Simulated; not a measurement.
# VHO4: results and run times by method

VHO4 has 6 atoms, and is taken here with a charge of −2 and with spin multiplicity 3, which need not be its ground state. A run at the PBE0-D4/def2-TZVPD level (217 basis functions) needed 29 s, on 4 threads of an Arm Neoverse V2. Every run below took under a minute.

Neighbour distances: V–O 1.66 to 1.95 Å, O–H 0.96 Å. Single points, run with an electronic-structure code. Settings: def2-TZVPD (217 functions); unrestricted; no search from other starts. Hardware for each run: 4 threads of an Arm Neoverse V2.
- PBE-D4 (started from an earlier run): 19 s; energy −1245.19085 hartree
- r²SCAN-D4 (started from an earlier run): 37 s; energy −1245.51717 hartree
- PBE0-D4: 29 s; energy −1245.10952 hartree

No ratio to PBE-D4 is drawn for r²SCAN-D4 or PBE0-D4, because of different settings or a start from an earlier run. The highest filled level lies above zero in at least one run, where the extra charge is then held only by the finite basis.

The PBE0-D4 run was launched with `dft run in.yaml --threads 4 --pin off --events-out ev --progress --plain --max-ram 3916MiB`.

Times are wall-clock times, each measured once on a host shared with other jobs, which makes it rough. The times of the program are those of a development build of December 2026. The results hold for the settings shown, and need not be converged.
